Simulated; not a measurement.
# The cost of calculations on SiH3Se3Cl

SiH3Se3Cl (SMILES Cl[Si]([SeH])([SeH])[SeH]) has 8 atoms, and is taken here as neutral and with spin multiplicity 3, which need not be its ground state. A run at the PBE0/def2-SVPD level (198 basis functions) needed 1.9 min, on 2 threads of an Arm Neoverse V2. Every run below took under five minutes.

Neighbour distances: Si–Se 2.27 Å, Si–Cl 2.07 Å, Se–H 1.47 Å. Single point, run with an electronic-structure code. Settings: def2-SVPD (198 functions); unrestricted. PBE0 took 1.9 min on 2 threads of an Arm Neoverse V2. Result: energy −7953.90356 hartree.

Another geometry was used too. Neighbour distances: Si–Se 2.31 to 2.33 Å, Si–Cl 2.04 Å, Se–H 1.44 Å. Single point, computed with an electronic-structure code. Settings: def2-SVP (147 functions); unrestricted; no search from other starts. r²SCAN-D4 took 8.1 s on 2 threads of an Arm Neoverse V2. Result: energy −7954.96242 hartree.

The PBE0/def2-SVPD run was launched with `dft run input.yaml --threads 2 --pin off --max-ram 6090MiB --events-out events.jsonl --progress --plain --runs-dir runs`.

Each time is the wall time of a single run on a host shared with other jobs, which makes it rough. The program was a development build of December 2026, and later builds may differ in speed. Unless noted, its times include a search for a lower state from other starts. Results belong to these settings; their convergence is not shown here.
